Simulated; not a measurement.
CH2NSi at 6 levels of theory: results, times and hardware

CH2NSi has 5 atoms, and is taken here with a charge of +1 and with spin multiplicity 1. A run at the CCSD(T)/def2-TZVPP level (132 basis functions) took 30 s, on 2 threads of an Intel Xeon Platinum 8488C (Sapphire Rapids). Every run below took under a minute.

Neighbour distances: Si–N 1.64 Å, Si–C 1.85 Å, N–H 1.02 Å. Single points, run with an electronic-structure code. Settings: def2-TZVPP (132 functions). Each one ran with 2 threads of an Intel Xeon Platinum 8488C (Sapphire Rapids).

Method     Energy (hartree)  Correlation energy (hartree)  HOMO–LUMO gap (eV)  Wall time  Notes
PBE-D4     −382.81081        –                             –                   1.4 s
r²SCAN-D4  −382.98038        –                             –                   2.4 s
B3LYP-D4   −383.09368        –                             –                   2.1 s
PBE0-D4    −382.82776        –                             2.13                1.2 s
ωB97M-V    −383.01680        –                             –                   9.5 s
CCSD(T)    −382.43966        −0.48282                      –                   30 s       7 frozen orbitals

On like hardware and at like settings, r²SCAN-D4 took about 1.7 times as long as PBE-D4, ωB97M-V about 6.8 times and CCSD(T) about 21 times.

The CCSD(T) run was launched with:
    dft run in.yaml --threads 2 --pin off --events-out ev --progress --plain --max-ram 4352MiB

Each time is the wall time of a single run on a host shared with other jobs, which makes it rough. The program was a development build of December 2026, and later builds may differ in speed. Unless noted, its times include a search for a lower state from other starts. The results hold for the settings shown, and need not be converged.
